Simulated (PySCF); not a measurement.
# C7H7BrO: results and run times by method

C7H7BrO (SMILES COC=CC#CC=CBr) has 16 atoms, and is taken here as neutral and with spin multiplicity 1. An NMR calculation at the PBE0/pcSseg-1 level (212 basis functions) finished in 29 s in PySCF, on 1 thread of an AMD EPYC 7B13 (Zen 3). Every run below took under a minute.

Neighbour distances: C–Br 1.89 Å, C–O 1.35 to 1.41 Å, C–C 1.21 to 1.40 Å, C–H 1.08 to 1.09 Å. NMR calculation, run with PySCF 2.14.0 (with in-house routines). Settings: pcSseg-1 (212 functions); density fitting. PBE0 took 29 s on 1 thread of an AMD EPYC 7B13 (Zen 3). Result: mean C shielding 74.5 ppm, mean H shielding 26.46 ppm, HOMO–LUMO gap 4.56 eV.

Another geometry was used too. Neighbour distances: C–Br 1.90 Å, C–O 1.34 to 1.42 Å, C–C 1.21 to 1.41 Å, C–H 1.08 to 1.09 Å. Single point, computed with PySCF 2.14.0 (with in-house routines). Settings: cc-pVDZ (174 functions); density fitting; continuum solvent, chloroform. revPBE took 13 s on 1 thread of an AMD EPYC 7B13 (Zen 3). Result: energy −2919.90340 hartree, HOMO–LUMO gap 2.89 eV, dipole 0.52 D.

Times are wall-clock times, each measured once on a shared host, where other jobs can slow it. Results belong to these settings; their convergence is not shown here.
